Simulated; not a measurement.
BeLa3GaS7 at 2 levels of theory: results, times and hardware

The system is a periodic cell of composition BeLa3GaS7. A run at the r²SCAN level (24 atoms, 3×3×5 k mesh) needed 4.7 min, on 1 thread of an Arm Neoverse V1.

Cell: 24 atoms, space group P6_3, edges of 10.257, 10.257 and 5.879 Å, angles of 90°, 90° and 120°, 22.32 Å³ per atom. Single points with forces, stress, populations and field gradients, run with an electronic-structure code. Settings: a 3×3×5 k mesh; no spin polarisation. Each run used 1 thread of an Arm Neoverse V1.

Method  Basis        Gap (eV)  Pressure (GPa)  Largest force (eV/Å)  Wall time
PBE     PAW, 420 eV  2.01      0.5             0.088                 2.4 min
r²SCAN  PAW, 500 eV  2.36      0.1             0.292                 4.7 min

No cost ratio is given, since the runs differ in settings.

The r²SCAN run was launched with:
    dft run input.yaml --threads 1 --pin off --max-ram 2560MiB --backend cpu --events-out ev --progress --plain --runs-dir out

Times are wall-clock times, each measured once on a shared host, where other jobs can slow it. The program was a development build of December 2026, and later builds may differ in speed. Gaps are read on the k mesh, which can miss the band edges. Results belong to these settings; their convergence is not shown here.
